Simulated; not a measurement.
How long does CCSD(T) take for CH3ClSi2?

CH3ClSi2 has 7 atoms, and is taken here as neutral and with spin multiplicity 1. A run at the CCSD(T)/def2-TZVPP level (199 basis functions) needed 65 s, on 2 threads of an Arm Neoverse V2.

Neighbour distances: Si–Si 2.11 Å, C–Cl 1.67 Å, Si–H 1.49 to 1.73 Å, C–H 1.12 Å. No bond of normal length joins Si2H2 and CHCl, which come within 2.65 Å. Single points, run with an electronic-structure code. Settings: def2-TZVPP (199 functions). Each one ran with 2 threads of an Arm Neoverse V2.

Method     Energy (hartree)  Correlation energy (hartree)  HOMO–LUMO gap (eV)  Wall time  Notes
PBE-D4     −1078.37058       –                             –                   3.4 s
r²SCAN-D4  −1078.78204       –                             –                   7.5 s
B3LYP-D4   −1078.96124       –                             –                   3.8 s
PBE0-D4    −1078.45045       –                             2.68                4.4 s
ωB97M-V    −1078.80837       –                             –                   12 s
CCSD(T)    −1077.42325       −0.66233                      –                   65 s       16 frozen orbitals

With matching settings and hardware, r²SCAN-D4 took about 2.2 times as long as PBE-D4, ωB97M-V about 3.5 times and CCSD(T) about 19 times.

The CCSD(T) run was launched with:
    dft run in.yaml --threads 2 --pin off --events-out ev --progress --plain --max-ram 4352MiB

Each time is the wall time of a single run on a shared host, where other jobs can slow it. The program was a development build of December 2026, and later builds may differ in speed. Unless noted, its times include a search for a lower state from other starts. Results belong to these settings; their convergence is not shown here.
